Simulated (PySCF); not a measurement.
# What ωB97X-D and PBE0 cost for C7H12BF

C7H12BF (SMILES C=C1CC(B(C)C)C1F) has 21 atoms, and is taken here as neutral and with spin multiplicity 1. An NMR calculation at the PBE0/pcSseg-1 level (213 basis functions) took 82 s in PySCF, on 1 thread of an Arm Neoverse N1. Every run below took under five minutes.

Neighbour distances: C–F 1.38 Å, C–C 1.33 to 1.56 Å, B–C 1.57 to 1.59 Å, C–H 1.09 to 1.11 Å. NMR calculations, run with PySCF 2.14.0 (with in-house routines). Settings: pcSseg-1 (213 functions); density fitting. Each run used 1 thread of an Arm Neoverse N1.

| Method | Mean C shielding (ppm) | Mean H shielding (ppm) | HOMO–LUMO gap (eV) | Wall time | Notes |
| --- | --- | --- | --- | --- | --- |
| PBE0 | 117.7 | 28.72 | 6.87 | 82 s | continuum solvent, dichloromethane |
| ωB97X-D | 118.3 | 28.96 | 10.56 | 93 s |  |

No cost ratio is given, since the runs differ in settings.

Times are wall-clock times, each measured once on a host shared with other jobs, which makes it rough. Results belong to these settings; their convergence is not shown here.
